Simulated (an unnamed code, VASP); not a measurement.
# What LDA and HSE06 cost for B33P32

The system is a supercell of composition B33P32 with a charge of +2 per cell. A run at the HSE06 level (65 atoms, 1×1×1 k mesh) needed 20 min in VASP, on one NVIDIA H100 GPU and 4 MPI ranks on an AMD EPYC 7R13 (Zen 3).

Cell: 65 atoms, edges of 9.040 Å, angles of 90°, 11.37 Å³ per atom. Single points with forces, stress and populations, computed with VASP 6.6.1. Settings: plane waves to 420 eV with PAW (B, P); spin-polarised.
- LDA (1×1×1 shifted mesh; symmetry off): 37 min with 1 MPI rank on an Intel Xeon Platinum 8259CL (Cascade Lake); no gap, largest force 0.189 eV/Å, net moment 0.33 μB
- PBEsol (1×1×1 shifted mesh; symmetry off; also fields on a grid): 37 min with 1 MPI rank on an Intel Xeon Platinum 8259CL (Cascade Lake); largest force 0.208 eV/Å, net moment 0.91 μB
- HSE06 (1×1×1 mesh; PRECFOCK = Fast; also fields on a grid): 20 min on one NVIDIA H100 GPU and 4 MPI ranks on an AMD EPYC 7R13 (Zen 3); largest force 0.371 eV/Å, net moment 1.00 μB

No ratio to LDA is drawn for HSE06, since the runs differ in hardware and settings. The time of HSE06 includes a first step with PBE, which took 5.6 min. A busy host probably lengthened the run of HSE06.

The cell is the same as above. Single points with forces and populations, computed with the unnamed code. Settings: spin-polarised. Hardware for each run: one NVIDIA H100 GPU and 2 threads of an AMD EPYC 7R13 (Zen 3).
- PBEsol (plane waves to 420 eV with PAW; 2×2×2 shifted mesh): gap 0.26 eV, largest force 0.206 eV/Å, net moment 1.00 μB
- r²SCAN (plane waves to 500 eV with PAW; 1×1×1 shifted mesh; symmetry off; also analysis of states): gap 1.04 eV, largest force 0.183 eV/Å, net moment 1.00 μB

Each step of the HSE06 run was launched with `mpirun -np 4 vasp_gam > vasp.out`.

Times are wall-clock times, each measured once on a shared host, where other jobs can slow it. Other jobs may have used the GPU too. Gaps lie between the cell's highest filled and lowest empty level on the k mesh. The 1×1×1 mesh is coarse, and a denser one would cost more. The results hold for the settings shown, and need not be converged.
